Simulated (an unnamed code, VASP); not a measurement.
# What PBE and G₀W₀@PBE cost for SiO2

The system is a crystal of composition SiO2. A run at the G₀W₀@PBE level (9 atoms, 6×6×2 k mesh) took 7.2 s in the unnamed code, on one NVIDIA H100 GPU and 2 threads of an AMD EPYC 7R13 (Zen 3).

Cell: 9 atoms, space group P3_221, edges of 4.917, 4.917 and 5.432 Å, angles of 90°, 90° and 120°, 12.63 Å³ per atom. Single points, run with the unnamed code. Settings: no spin polarisation.

| Method | Basis | k mesh | Gap (eV) | Pressure (GPa) | Largest force (eV/Å) | Wall time | Hardware | Notes |
| --- | --- | --- | --- | --- | --- | --- | --- | --- |
| PBE | PAW, 420 eV | 5×5×4 | 5.96 | 5.6 | 0.284 | 2.6 s | 4 threads, Arm Neoverse V1 | also forces, stress and fields on a grid |
| r²SCAN | PAW, 500 eV | 6×6×4 | 6.60 | 0.1 | 0.034 | 8.0 s | 2 threads, Intel Xeon Platinum 8488C (Sapphire Rapids) | also forces and stress |
| HSE06 | PAW, 420 eV | 4×4×4 | 7.81 | 0.2 | 0.061 | 13 s | 1 × NVIDIA H100 + 2 threads, AMD EPYC 7R13 (Zen 3) | also forces and stress |
| PBE0 | PAW, 420 eV | 4×4×4 | 8.58 | 0.1 | 0.067 | 16 s | 1 × NVIDIA H100 + 2 threads, AMD EPYC 7R13 (Zen 3) | also forces, stress and fields on a grid |
| PBE0 | PAW, 420 eV | 6×6×4 | 8.55 | 0.1 | 0.067 | 51 s | 1 × NVIDIA H100 + 2 threads, AMD EPYC 7R13 (Zen 3) | also forces, stress and bands on a path |
| G₀W₀@PBE | PAW, 420 eV | 6×6×2 | 8.69 | – | – | 7.2 s | 1 × NVIDIA H100 + 2 threads, AMD EPYC 7R13 (Zen 3) | 220 empty bands; screening to 90 eV; contour deformation |

No ratio to PBE is drawn for the higher levels, since the runs differ in hardware and settings. The 8.69 eV of G₀W₀@PBE is a quasiparticle gap; its starting point has 5.95 eV.

The starting cell is the same as above. Relaxations of cell and atoms, run with VASP 6.6.1. Settings: no spin polarisation.

| Method | Basis | k mesh | Relaxed volume (Å³/atom) | Gap (eV) | Hardware |
| --- | --- | --- | --- | --- | --- |
| PBE | PAW (O, Si), 600 eV | 7×7×6 | 13.38 | 5.69 | 4 MPI ranks, Intel Xeon Platinum 8559C (Emerald Rapids) |
| r²SCAN | PAW (O, Si), 660 eV | 6×6×4 | 12.62 | 6.61 | 1 MPI rank, Intel Xeon (Emerald Rapids) |

r²SCAN includes a first relaxation with PBE.

Each step of the r²SCAN (VASP) run was launched with `mpirun -np 1 vasp_std > vasp.out`.

Each time is the wall time of a single run on a host shared with other jobs, which makes it rough. Other jobs may have used the GPU too. The times of the unnamed code are those of a development build of December 2026. Gaps are read on the k mesh, which can miss the band edges. Results belong to these settings; their convergence is not shown here.
